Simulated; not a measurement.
# Timings for Si11N15Cl: PBE, HSE06 and more

The system is a supercell of composition Si11N15Cl with a charge of −1 per cell. A run at the HSE06 level (27 atoms, 1×1×1 shifted k mesh) took 22 s, on 8 threads of an Arm Neoverse V2, building on an earlier run. Every run below took under a minute.

Cell: 27 atoms, edges of 7.663, 7.663 and 5.852 Å, angles of 90°, 90° and 120°, 11.02 Å³ per atom. Single points with forces, run with an electronic-structure code. Settings: a 1×1×1 shifted k mesh; spin-polarised; total moment held. Each one ran with 8 threads of an Arm Neoverse V2.
- PBE (plane waves to 550 eV with PAW (an earlier set)): 4.4 s; gap 0.85 eV, largest force 0.016 eV/Å, net moment 1.00 μB
- r²SCAN (plane waves to 500 eV with PAW (an earlier set)): 7.7 s; gap 1.22 eV, largest force 0.463 eV/Å, net moment 1.00 μB
- HSE06 (plane waves to 420 eV with PAW (an earlier set); started from an earlier run; also populations, field gradients and analysis of states): 22 s; gap 2.20 eV, largest force 0.511 eV/Å, net moment 1.00 μB

No ratio to PBE is drawn for r²SCAN or HSE06, since the runs differ in settings. At one k point in this cell, the results of HSE06 may be off.

The HSE06 run was launched with `dft run input.yaml --threads 8 --pin off --max-ram 19783MiB --backend cpu --events-out ev --progress --plain --runs-dir out`.

Each time is the wall time of a single run on a shared host, where other jobs can slow it. The program was a development build of December 2026, and later builds may differ in speed. With spin, its times can include a search for a lower state. Gaps lie between the cell's highest filled and lowest empty level on the k mesh. The 1×1×1 mesh is coarse, and a denser one would cost more. The results hold for the settings shown, and need not be converged.
